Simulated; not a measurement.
# The cost of calculations on CHClFGe

CHClFGe (SMILES F[CH]=[Ge][Cl]) has 5 atoms, and is taken here as neutral and with spin multiplicity 2. A run at the CCSD(T)/def2-SVP level (83 basis functions) finished in 25 s, on 1 thread of an Arm Neoverse V1. Every run below took under a minute.

Neighbour distances: Ge–Cl 2.21 Å, Ge–C 1.96 Å, C–F 1.32 Å, C–H 1.10 Å. Single points, run with an electronic-structure code. Settings: unrestricted. Each one ran with 1 thread of an Arm Neoverse V1.
- MP2 (def2-TZVPP, 166 functions; 16 frozen orbitals): 14 s; energy −2673.60468 hartree, correlation energy −0.79640 hartree
- CCSD(T) (def2-SVP, 83 functions; 16 frozen orbitals): 25 s; energy −2672.88586 hartree, correlation energy −0.67368 hartree

No ratio is drawn from the two times, since the runs differ in settings.

Another geometry was used too. Neighbour distances: Ge–Cl 2.15 Å, Ge–C 1.99 Å, C–F 1.34 Å, C–H 1.09 Å. Single point, run with an electronic-structure code. Settings: def2-SVP (83 functions); unrestricted; no search from other starts. r²SCAN-D4 took 3.9 s on 1 thread of an Arm Neoverse V1. Result: energy −2675.10943 hartree.

The CCSD(T)/def2-SVP run was launched with `dft run input.yaml --threads 1 --pin off --max-ram 2610MiB --events-out events.jsonl --progress --plain --runs-dir runs`.

Each time is the wall time of a single run on a shared host, where other jobs can slow it. The program was a development build of December 2026, and later builds may differ in speed. Unless noted, its times include a search for a lower state from other starts. The results hold for the settings shown, and need not be converged.
